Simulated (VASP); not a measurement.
How long does r²SCAN take for EuBr2?

The system is a crystal of composition EuBr2. A run at the r²SCAN+U level (3 atoms, 7×7×7 k mesh) needed 40 min in VASP, with 1 MPI rank on an Intel Xeon.

Cell: 3 atoms, space group I4/mmm, edges of 5.773 Å, angles of 138.6°, 138.6° and 60°, 27.80 Å³ per atom. Single points with forces, stress and populations, computed with VASP 6.6.1. Settings: spin-polarised.

Method    Basis                 k mesh  Gap (eV)  Pressure (GPa)  Largest force (eV/Å)  Net moment (μB)  Wall time  Hardware                      Notes
PBE       PAW (Br, Eu), 600 eV  9×9×9   none      0.6             0.698                 7.00             19 min     1 MPI rank, AMD EPYC (Zen 3)
PBEsol+U  PAW (Br, Eu), 600 eV  7×7×7   –         −4.4            0.685                 1.00             29 min     1 MPI rank, AMD EPYC (Zen 5)  U = 5 eV on Eu; total moment held
r²SCAN+U  PAW (Br, Eu), 800 eV  7×7×7   1.02      0.7             0.730                 7.00             40 min     1 MPI rank, Intel Xeon        U = 2.5 eV on Eu

No ratio to PBE is drawn for r²SCAN+U, since the runs differ in hardware and settings. The forces show that the atoms are well away from equilibrium. The time of r²SCAN+U includes a first step with PBE, which took 13 min.

Each step of the r²SCAN+U run was launched with:
    mpirun -np 1 vasp_std > vasp.out

Each time is the wall time of a single run on a shared host, where other jobs can slow it. Gaps are read on the k mesh, which can miss the band edges. Results belong to these settings; their convergence is not shown here.
